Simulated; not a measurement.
How long does r²SCAN take for Mg16Si8CH4O32?

The system is a slab of composition Mg16Si8CH4O32. A run at the r²SCAN+rVV10 level (61 atoms, 2×2×1 k mesh) finished in 2.3 min, on 8 threads of an AMD EPYC 7R43 (Zen 3). Every run below took under five minutes.

Cell: 61 atoms, edges of 9.512, 11.960 and 21.544 Å, angles of 90°. Single points with forces, run with an electronic-structure code. Settings: a 2×2×1 k mesh; no spin polarisation. Each one ran with 8 threads of an AMD EPYC 7R43 (Zen 3).

Method        Basis        Gap (eV)  Largest force (eV/Å)  Wall time
PBE           PAW, 420 eV  1.77      3.442                 34 s
r²SCAN+rVV10  PAW, 500 eV  2.29      3.776                 2.3 min

No cost ratio is given, since the runs differ in settings. The forces show that the atoms are well away from equilibrium.

The r²SCAN+rVV10 run was launched with:
    dft run input.yaml --threads 8 --pin off --max-ram 12288MiB --backend cpu --events-out ev --progress --plain --runs-dir out

Each time is the wall time of a single run on a shared host, where other jobs can slow it. The program was a development build of December 2026, and later builds may differ in speed. Gaps lie between the cell's highest filled and lowest empty level on the k mesh. Results belong to these settings; their convergence is not shown here.
